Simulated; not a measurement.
# The cost of calculations on Si3N2H10

Si3N2H10 (SMILES N[SiH](N)[SiH2][SiH3]) has 15 atoms, and is taken here as neutral and with spin multiplicity 1. A run at the CCSD(T)/def2-SVP level (132 basis functions) needed 21 s, on 2 threads of an Arm Neoverse V1. Every run below took under a minute.

Neighbour distances: Si–Si 2.35 to 2.37 Å, Si–N 1.74 Å, Si–H 1.51 Å, N–H 1.02 Å. Single points, computed with an electronic-structure code. Each run used 2 threads of an Arm Neoverse V1.

| Method | Basis | Energy (hartree) | Correlation energy (hartree) | Wall time | Notes |
| --- | --- | --- | --- | --- | --- |
| MP2 | def2-TZVPP (328 functions) | −982.46736 | −0.81218 | 13 s | 17 frozen orbitals |
| CCSD(T) | def2-SVP (132 functions) | −981.94872 | −0.74421 | 21 s | 17 frozen orbitals |

No cost ratio is given, since the runs differ in settings.

Another geometry was used too. Neighbour distances: Si–Si 2.31 to 2.32 Å, Si–N 1.73 Å, Si–H 1.46 to 1.48 Å, N–H 1.01 Å. Single point, computed with an electronic-structure code. Settings: def2-SVP (132 functions); no search from other starts. r²SCAN-D4 took 3.6 s on 2 threads of an Arm Neoverse V1. Result: energy −983.53488 hartree, HOMO–LUMO gap 5.17 eV.

The CCSD(T)/def2-SVP run was launched with `dft run input.yaml --threads 2 --pin off --max-ram 5220MiB --events-out events.jsonl --progress --plain --runs-dir runs`.

Each time is the wall time of a single run on a shared host, where other jobs can slow it. The times of the program are those of a development build of December 2026. Unless noted, its times include a search for a lower state from other starts. The results hold for the settings shown, and need not be converged.
